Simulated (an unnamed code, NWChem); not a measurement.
Timings for C3H5B: PBE, CCSD(T) and more

C3H5B (SMILES BC1C=C1) has 9 atoms, and is taken here as neutral and with spin multiplicity 1. A run at the CCSD(T)/def2-TZVPP level (194 basis functions) needed 48 s in the unnamed code, on 2 threads of an Arm Neoverse V1. Every run below took under a minute.

Neighbour distances: C–C 1.27 to 1.54 Å, B–C 1.52 Å, C–H 1.07 to 1.09 Å, B–H 1.20 Å. Single points, run with the unnamed code. Settings: def2-TZVPP (194 functions). Hardware for each run: 2 threads of an Arm Neoverse V1.

Method     Energy (hartree)  Correlation energy (hartree)  HOMO–LUMO gap (eV)  Wall time  Notes
PBE-D4     −141.90137        –                             –                   2.4 s
r²SCAN-D4  −142.00886        –                             –                   3.8 s
B3LYP-D4   −142.12180        –                             –                   2.7 s
PBE0-D4    −141.92198        –                             6.05                2.7 s
ωB97M-V    −142.03050        –                             –                   8.5 s
CCSD(T)    −141.76728        −0.63957                      –                   48 s       4 frozen orbitals

With matching settings and hardware, r²SCAN-D4 took about 1.6 times as long as PBE-D4, ωB97M-V about 3.6 times and CCSD(T) about 20 times.

Another geometry was used too. Neighbour distances: C–C 1.28 to 1.54 Å, B–C 1.53 Å, C–H 1.06 to 1.09 Å, B–H 1.17 Å. Single points, computed with NWChem 7.3.0.

Method    Basis                  Energy (hartree)  Correlation energy (hartree)  HOMO–LUMO gap (eV)  Dipole (D)  Notes
B3LYP     6-31G* (70 functions)  −142.05414        –                             5.73                1.59        Cartesian functions; also forces
PBE-QIDH  6-31G* (70 functions)  −142.37507        –                             –                   –           4 frozen orbitals; Cartesian functions
CCSD(T)   STO-3G (25 functions)  −139.61249        −0.26661                      –                   –           4 frozen orbitals

No ratio to B3LYP/6-31G* is drawn for PBE-QIDH/6-31G* or CCSD(T)/STO-3G, since the runs differ in hardware and settings.

The CCSD(T)/def2-TZVPP run was launched with:
    dft run in.yaml --threads 2 --pin off --events-out ev --progress --plain --max-ram 4352MiB

Each time is the wall time of a single run on a host shared with other jobs, which makes it rough. The unnamed code was a development build of December 2026, and later builds may differ in speed. Unless noted, its times include a search for a lower state from other starts. The results hold for the settings shown, and need not be converged.
